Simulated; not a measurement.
CH4CuGe at 2 levels of theory: results, times and hardware

CH4CuGe has 7 atoms, and is taken here with a charge of −1 and with spin multiplicity 1. A run at the r²SCAN-D4/def2-SVPD level (124 basis functions) finished in 4.8 s, on 2 threads of an Arm Neoverse V1.

Neighbour distances: Ge–C 1.78 Å, Cu–C 1.98 Å, Cu–H 1.53 Å, C–H 1.10 Å. No bond of normal length joins CH2CuGe, H and H, which come within 0.85 Å. Single points, run with an electronic-structure code. Each run used 2 threads of an Arm Neoverse V1.

Method     Basis                      Energy (hartree)  Wall time  Notes
r²SCAN-D4  def2-SVPD (124 functions)  −3757.42606       4.8 s      no search from other starts
HF         STO-3G (45 functions)      −3711.49915       2.3 s

No cost ratio is given, since the runs differ in settings.

The r²SCAN-D4/def2-SVPD run was launched with:
    dft run input.yaml --threads 2 --pin off --max-ram 4350MiB --events-out events.jsonl --progress --plain --runs-dir runs

Each time is the wall time of a single run on a shared host, where other jobs can slow it. The program was a development build of December 2026, and later builds may differ in speed. Unless noted, its times include a search for a lower state from other starts. Results belong to these settings; their convergence is not shown here.
